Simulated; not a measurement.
# The cost of calculations on TaN2H5O2

TaN2H5O2 has 10 atoms, and is taken here with a charge of −1 and with spin multiplicity 2. A run at the PBE-QIDH/def2-mTZVPP level (157 basis functions) took 9.0 s, on 4 threads of an Intel Xeon Platinum 8581C (Emerald Rapids). Every run below took under a minute.

Neighbour distances: Ta–O 1.92 Å, Ta–N 1.77 to 1.99 Å, O–H 0.96 Å, N–H 1.01 Å. Single points, run with an electronic-structure code. Settings: unrestricted. Hardware for each run: 4 threads of an Intel Xeon Platinum 8581C (Emerald Rapids).
- B3LYP5 (ANO-RCC-VTZP, 294 functions; also forces): 47 s; energy −15868.25407 hartree
- CAM-B3LYP (def2-mTZVPP, 157 functions; core potential): 6.5 s; energy −320.06026 hartree
- PBE-QIDH (def2-mTZVPP, 157 functions; 4 frozen orbitals; scalar-relativistic; core potential): 9.0 s; energy −319.84909 hartree

No ratio to B3LYP5/ANO-RCC-VTZP is drawn for PBE-QIDH/def2-mTZVPP, since the runs differ in settings.

The PBE-QIDH/def2-mTZVPP run was launched with `dft run in.yaml --threads 4 --pin off --events-out ev --progress --plain --max-ram 10444MiB`.

Times are wall-clock times, each measured once on a host shared with other jobs, which makes it rough. The program was a development build of December 2026, and later builds may differ in speed. Unless noted, its times include a search for a lower state from other starts. The results hold for the settings shown, and need not be converged.
